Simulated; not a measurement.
# The cost of calculations on InAs2

InAs2 has 3 atoms, and is taken here with a charge of −1 and with spin multiplicity 1. A run at the CCSD(T)/def2-TZVPPD level (164 basis functions) needed 21 s, on 4 threads of an Arm Neoverse V1, building on an earlier run. Every run below took under a minute.

Neighbour distances: In–As 2.75 Å, As–As 2.27 Å. Single points, run with an electronic-structure code. Settings: no search from other starts; core potential; started from an earlier run. Each one ran with 4 threads of an Arm Neoverse V1.

| Method | Basis | Energy (hartree) | Correlation energy (hartree) | HOMO–LUMO gap (eV) | Wall time | Notes |
| --- | --- | --- | --- | --- | --- | --- |
| PBE-D4 | def2-TZVPD (164 functions) | −4661.34293 | – | 0.58 | 2.0 s |  |
| r²SCAN-D4 | def2-TZVPD (164 functions) | −4662.05135 | – | 0.73 | 4.4 s |  |
| HF | def2-TZVPD (164 functions) | −4657.69024 | – | 6.35 | 2.8 s |  |
| B3LYP-D4 | def2-TZVPD (164 functions) | −4662.15609 | – | 1.73 | 3.2 s |  |
| PBE0-D4 | def2-TZVPD (164 functions) | −4661.45880 | – | 2.07 | 3.1 s |  |
| r²SCANh-D4 | def2-TZVPD (164 functions) | −4662.02501 | – | 1.30 | 5.5 s |  |
| MP2 | def2-TZVPD (164 functions) | −4658.50135 | −0.81105 | – | 3.4 s | 22 frozen orbitals |
| RPA@PBE | def2-TZVPD (164 functions) | −4658.78208 | −1.14941 | – | 4.3 s | 22 frozen orbitals |
| CCSD(T) | def2-TZVPPD (164 functions) | −4658.52146 | −0.83115 | – | 21 s | 22 frozen orbitals |

No ratio to PBE-D4/def2-TZVPD is drawn for the higher levels, because of different settings or a start from an earlier run. The highest filled level lies above zero in at least one run, where the extra charge is then held only by the finite basis.

The CCSD(T)/def2-TZVPPD run was launched with `dft run in.yaml --threads 4 --pin off --events-out ev --progress --plain --max-ram 3916MiB`.

Each time is the wall time of a single run on a host shared with other jobs, which makes it rough. The program was a development build of December 2026, and later builds may differ in speed. The results hold for the settings shown, and need not be converged.
